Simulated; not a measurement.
# AlSiH2OF: results and run times by method

AlSiH2OF (SMILES F[Si+]1[O][AlH2-]1) has 6 atoms, and is taken here as neutral and with spin multiplicity 1. A run at the r²SCAN-D4/def2-SVP level (74 basis functions) took 2.7 s, on 1 thread of an Intel Xeon at 2.5 GHz (Skylake/Cascade Lake). Every run below took under ten seconds.

Neighbour distances include: Al–Si 2.52 Å, Si–F 1.63 Å, Si–O 1.62 Å, Al–O 1.73 Å. Single points, run with an electronic-structure code. Each run used 1 thread of an Intel Xeon at 2.5 GHz (Skylake/Cascade Lake).
- r²SCAN-D4 (def2-SVP, 74 functions; no search from other starts): 2.7 s; energy −707.83816 hartree
- HF (STO-3G, 30 functions): 0.49 s; energy −697.69510 hartree

No cost ratio is given, since the runs differ in settings.

The r²SCAN-D4/def2-SVP run was launched with `dft run input.yaml --threads 1 --pin off --max-ram 2610MiB --events-out events.jsonl --progress --plain --runs-dir runs`.

Each time is the wall time of a single run on a shared host, where other jobs can slow it. The times of the program are those of a development build of December 2026. Unless noted, its times include a search for a lower state from other starts. The results hold for the settings shown, and need not be converged.
